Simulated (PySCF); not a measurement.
# What OLYP and B97-2 cost for C5H3F2N

C5H3F2N (SMILES N#CC1(F)CC1=CF) has 11 atoms, and is taken here as neutral and with spin multiplicity 1. An NMR calculation at the B97-2/pcSseg-1 level (151 basis functions) took 18 s in PySCF, on 1 thread of an Intel Xeon Platinum 8259CL (Cascade Lake). Every run below took under a minute.

Neighbour distances: C–F 1.34 to 1.37 Å, C–N 1.14 Å, C–C 1.31 to 1.52 Å, C–H 1.08 Å. NMR calculations, computed with PySCF 2.14.0 (with in-house routines). Settings: density fitting. Each run used 1 thread of an Intel Xeon Platinum 8259CL (Cascade Lake).

| Method | Basis | Mean C shielding (ppm) | Mean H shielding (ppm) | HOMO–LUMO gap (eV) | Wall time | Notes |
| --- | --- | --- | --- | --- | --- | --- |
| OLYP | cc-pVDZ (127 functions) | 108.4 | 28.08 | 4.86 | 16 s |  |
| B97-2 | pcSseg-1 (151 functions) | 92.7 | 27.53 | 6.65 | 18 s | continuum solvent, water |

No ratio is drawn from the two times, since the runs differ in settings.

Each time is the wall time of a single run on a host shared with other jobs, which makes it rough. Results belong to these settings; their convergence is not shown here.
